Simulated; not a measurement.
# How long does r²SCAN take for MgB3H3O?

MgB3H3O has 8 atoms, and is taken here as neutral and with spin multiplicity 1. A run at the r²SCAN-D4/def2-SVP level (89 basis functions) took 2.6 s, on 1 thread of an Arm Neoverse V1. Every run below took under ten seconds.

Neighbour distances include: Mg–O 2.58 Å, Mg–B 2.16 to 2.70 Å, B–O 1.21 Å, B–B 1.53 to 1.57 Å. Single points, computed with an electronic-structure code. Each one ran with 1 thread of an Arm Neoverse V1.

| Method | Basis | Energy (hartree) | Wall time | Notes |
| --- | --- | --- | --- | --- |
| r²SCAN-D4 | def2-SVP (89 functions) | −351.30455 | 2.6 s | no search from other starts |
| HF | STO-3G (32 functions) | −345.75710 | 0.18 s |  |

No cost ratio is given, since the runs differ in settings.

The r²SCAN-D4/def2-SVP run was launched with `dft run input.yaml --threads 1 --pin off --max-ram 2610MiB --events-out events.jsonl --progress --plain --runs-dir runs`.

Times are wall-clock times, each measured once on a host shared with other jobs, which makes it rough. The times of the program are those of a development build of December 2026. Unless noted, its times include a search for a lower state from other starts. Results belong to these settings; their convergence is not shown here.
